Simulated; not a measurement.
# CH4AlFN at 2 levels of theory: results, times and hardware

CH4AlFN (SMILES N[CH2][Al+][F]) has 8 atoms, and is taken here with a charge of +1 and with spin multiplicity 1. A run at the r²SCAN-D4/def2-SVP level (80 basis functions) needed 1.5 s, on 2 threads of an Arm Neoverse V1. Every run below took under ten seconds.

Neighbour distances include: Al–F 1.62 Å, Al–C 2.20 Å, C–N 1.36 Å, N–H 1.01 Å. Single points, computed with an electronic-structure code. Each one ran with 2 threads of an Arm Neoverse V1.
- r²SCAN-D4 (def2-SVP, 80 functions; no search from other starts): 1.5 s; energy −436.95417 hartree
- HF (STO-3G, 28 functions): 0.10 s; energy −430.36663 hartree

No cost ratio is given, since the runs differ in settings.

The r²SCAN-D4/def2-SVP run was launched with `dft run input.yaml --threads 2 --pin off --max-ram 4350MiB --events-out events.jsonl --progress --plain --runs-dir runs`.

Each time is the wall time of a single run on a shared host, where other jobs can slow it. The program was a development build of December 2026, and later builds may differ in speed. Unless noted, its times include a search for a lower state from other starts. The results hold for the settings shown, and need not be converged.
